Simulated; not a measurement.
# How long does CCSD(T) take for C2H6ClNOSi?

C2H6ClNOSi (SMILES CC(=O)N[SiH2]Cl) has 12 atoms, and is taken here as neutral and with spin multiplicity 1. A run at the CCSD(T)/def2-TZVPP level (292 basis functions) needed 10 s, on one NVIDIA H100 GPU and 2 threads of an AMD EPYC 7R13 (Zen 3). Every run below took under a minute.

Neighbour distances include: Si–Cl 2.07 Å, Si–N 1.75 Å, C–O 1.22 Å, C–N 1.36 Å. Single points, run with an electronic-structure code. Each one ran with one NVIDIA H100 GPU and 2 threads of an AMD EPYC 7R13 (Zen 3).

| Method | Basis | Energy (hartree) | Correlation energy (hartree) | HOMO–LUMO gap (eV) | Dipole (D) | Wall time | Notes |
| --- | --- | --- | --- | --- | --- | --- | --- |
| PBE-D4 | def2-TZVPP (292 functions) | −959.12398 | – | 5.30 | 3.21 | 3.5 s | also forces |
| r²SCAN-D4 | def2-TZVPP (292 functions) | −959.53697 | – | 5.88 | 3.31 | 2.7 s | also forces |
| PBE0-D4 | def2-TZVPP (292 functions) | −959.19959 | – | 7.99 | – | 1.8 s |  |
| ωB97M-V | def2-TZVPP (292 functions) | −959.58231 | – | 12.35 | 3.35 | 5.5 s | also forces |
| ωB97X-V | def2-TZVPP (292 functions) | −959.52544 | – | 12.78 | – | 3.1 s |  |
| B2PLYP | def2-TZVPP (292 functions) | −959.29080 | – | – | – | 3.1 s | 14 frozen orbitals |
| MP2 | def2-QZVPP (548 functions) | −958.38230 | −1.15834 | – | – | 7.0 s | 14 frozen orbitals |
| CCSD(T) | def2-TZVPP (292 functions) | −958.36114 | −1.16882 | – | – | 10 s | 14 frozen orbitals |

No ratio to PBE-D4/def2-TZVPP is drawn for the higher levels, because of different settings or a GPU on a shared host.

The CCSD(T)/def2-TZVPP run was launched with `dft run in.yaml --threads 2 --pin off --events-out ev --progress --plain --max-ram 22528MiB --backend cuda --devices 0, --max-vram 18GiB`.

Times are wall-clock times, each measured once on a host shared with other jobs, which makes it rough. Other jobs may have used the GPU too. The program was a development build of December 2026, and later builds may differ in speed. Unless noted, its times include a search for a lower state from other starts. The results hold for the settings shown, and need not be converged.
